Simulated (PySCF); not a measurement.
# How long does PBE0 take for C7H10F?

C7H10F (SMILES FCCC1C=C[CH+]C1) has 18 atoms, and is taken here with a charge of +1 and with spin multiplicity 1. An NMR calculation at the PBE0/pcSseg-1 level (186 basis functions) needed 29 s in PySCF, on 1 thread of an Arm Neoverse V2.

Neighbour distances: C–F 1.37 Å, C–C 1.38 to 1.54 Å, C–H 1.08 to 1.10 Å. NMR calculations with field gradients and a triplet excitation, run with PySCF 2.14.0 (with in-house routines). Settings: pcSseg-1 (186 functions); density fitting. Hardware for each run: 1 thread of an Arm Neoverse V2.

| Method | Mean C shielding (ppm) | Mean H shielding (ppm) | HOMO–LUMO gap (eV) | Wall time | Notes |
| --- | --- | --- | --- | --- | --- |
| PBE | 49.0 | 25.49 | 2.50 | 27 s |  |
| PBE0 | 55.0 | 25.65 | 4.94 | 29 s | also fields on a grid |

No ratio is drawn from the two times, since the runs differ in settings.

Times are wall-clock times, each measured once on a shared host, where other jobs can slow it. The results hold for the settings shown, and need not be converged.
